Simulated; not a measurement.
How long does CCSD(T) take for Li2Al3?

Li2Al3 has 5 atoms, and is taken here as neutral and with spin multiplicity 4, which need not be its ground state. A run at the CCSD(T)/def2-TZVPP level (164 basis functions) took 52 s, on 2 threads of an Arm Neoverse V1, building on an earlier run. Every run below took under a minute.

Neighbour distances: Al–Al 2.60 to 2.76 Å, Li–Al 2.64 to 2.89 Å. Single points, computed with an electronic-structure code. Settings: unrestricted; no search from other starts; started from an earlier run. Each run used 2 threads of an Arm Neoverse V1.

Method     Basis                       Energy (hartree)  Correlation energy (hartree)  Wall time  Notes
PBE-D4     def2-TZVP (139 functions)   −741.88021        –                             3.9 s
r²SCAN-D4  def2-TZVP (139 functions)   −742.22975        –                             11 s
HF         def2-TZVP (139 functions)   −740.62276        –                             4.9 s
B3LYP-D4   def2-TZVP (139 functions)   −742.38180        –                             6.0 s
PBE0-D4    def2-TZVP (139 functions)   −741.94636        –                             5.5 s
ωB97X-V    def2-TZVP (139 functions)   −742.14826        –                             17 s
B2PLYP     def2-TZVP (139 functions)   −741.93707        –                             8.0 s      15 frozen orbitals
MP2        def2-TZVP (139 functions)   −740.90626        −0.28350                      2.9 s      15 frozen orbitals
RPA@PBE    def2-TZVP (139 functions)   −741.14110        −0.55676                      5.5 s      15 frozen orbitals
CCSD(T)    def2-TZVPP (164 functions)  −740.96463        −0.34122                      52 s       15 frozen orbitals

No ratio to PBE-D4/def2-TZVP is drawn for the higher levels, because of different settings or a start from an earlier run.

The CCSD(T)/def2-TZVPP run was launched with:
    dft run in.yaml --threads 2 --pin off --events-out ev --progress --plain --max-ram 4352MiB

Each time is the wall time of a single run on a shared host, where other jobs can slow it. The times of the program are those of a development build of December 2026. Results belong to these settings; their convergence is not shown here.
